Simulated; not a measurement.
# How long does HSE06 take for Zr30TaO64?

The system is a supercell of composition Zr30TaO64 with a charge of −2 per cell. A run at the HSE06 level (95 atoms, 1×1×1 shifted k mesh) took 2.2 min, on one NVIDIA GB300 GPU and 8 threads of an Arm Neoverse V2. Every run below took under five minutes.

Cell: 95 atoms, edges of 10.256, 10.423 and 10.590 Å, angles of 90°, 99.6° and 90°, 11.75 Å³ per atom. Single point with forces, populations and analysis of states, computed with an electronic-structure code. Settings: plane waves to 420 eV with PAW; a 1×1×1 shifted k mesh; spin-polarised; symmetry off. HSE06 took 2.2 min on one NVIDIA GB300 GPU and 8 threads of an Arm Neoverse V2. Result: gap 0.96 eV, largest force 2.119 eV/Å, net moment 1.00 μB.

The forces show that the atoms are well away from equilibrium.

Starting cell: 95 atoms, edges of 10.256, 10.423 and 10.590 Å, angles of 90°, 99.6° and 90°, 11.75 Å³ per atom. Its atoms' positions may differ from those above. Relaxation of the atoms, computed with an electronic-structure code. Further output: populations. Settings: plane waves to 420 eV with PAW; a 1×1×1 shifted k mesh; spin-polarised; symmetry off. PBEsol took 38 s on one NVIDIA GB300 GPU and 8 threads of an Arm Neoverse V2. Result: gap 0.17 eV, net moment 1.00 μB.

The HSE06 run was launched with `dft run in.yaml --threads 8 --pin off --max-ram 118750MiB --runs-dir r --events-out ev --progress --plain --backend cuda --devices 0,`.

Times are wall-clock times, each measured once on a shared host, where other jobs can slow it. Other jobs may have used the GPU too. The times of the program are those of a development build of December 2026. With spin, its times can include a search for a lower state. Gaps lie between the cell's highest filled and lowest empty level on the k mesh. The results hold for the settings shown, and need not be converged.
